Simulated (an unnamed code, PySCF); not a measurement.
C4H4Cl3NO: results and run times by method

C4H4Cl3NO (SMILES C=C(C(N)=O)C(Cl)(Cl)Cl) has 13 atoms, and is taken here as neutral and with spin multiplicity 1. A run at the CCSD(T)/def2-SVP level (158 basis functions) finished in 70 s in the unnamed code, on 4 threads of an Arm Neoverse V1.

Neighbour distances include: C–Cl 1.78 to 1.81 Å, C–O 1.21 Å, C–N 1.37 Å, C–C 1.34 to 1.52 Å. Single points, run with the unnamed code. Each one ran with 4 threads of an Arm Neoverse V1.

Method   Basis                       Energy (hartree)  Correlation energy (hartree)  Wall time  Notes
MP2      def2-TZVPP (368 functions)  −1663.37291       −1.65166                      20 s       21 frozen orbitals
CCSD(T)  def2-SVP (158 functions)    −1662.31076       −1.39225                      70 s       21 frozen orbitals

No ratio is drawn from the two times, since the runs differ in settings.

Another geometry was used too. Neighbour distances include: C–Cl 1.78 to 1.80 Å, C–O 1.21 Å, C–N 1.35 Å, C–C 1.33 to 1.52 Å. NMR calculation with field gradients and fields on a grid, run with PySCF 2.14.0 (with in-house routines). Settings: pcSseg-1 (194 functions); density fitting; PBE0. Result: mean C shielding 43.9 ppm, mean H shielding 25.39 ppm, HOMO–LUMO gap 6.09 eV.

Another geometry was used too. Neighbour distances include: C–Cl 1.77 to 1.79 Å, C–O 1.21 Å, C–N 1.35 Å, C–C 1.32 to 1.52 Å. Single point, run with the unnamed code. Settings: def2-SVP (158 functions); no search from other starts. r²SCAN-D4 took 3.3 s on 4 threads of an Arm Neoverse V1. Result: energy −1664.50536 hartree.

The CCSD(T)/def2-SVP run was launched with:
    dft run input.yaml --threads 4 --pin off --max-ram 7830MiB --events-out events.jsonl --progress --plain --runs-dir runs

Times are wall-clock times, each measured once on a shared host, where other jobs can slow it. The times of the unnamed code are those of a development build of December 2026. Unless noted, its times include a search for a lower state from other starts. The results hold for the settings shown, and need not be converged.
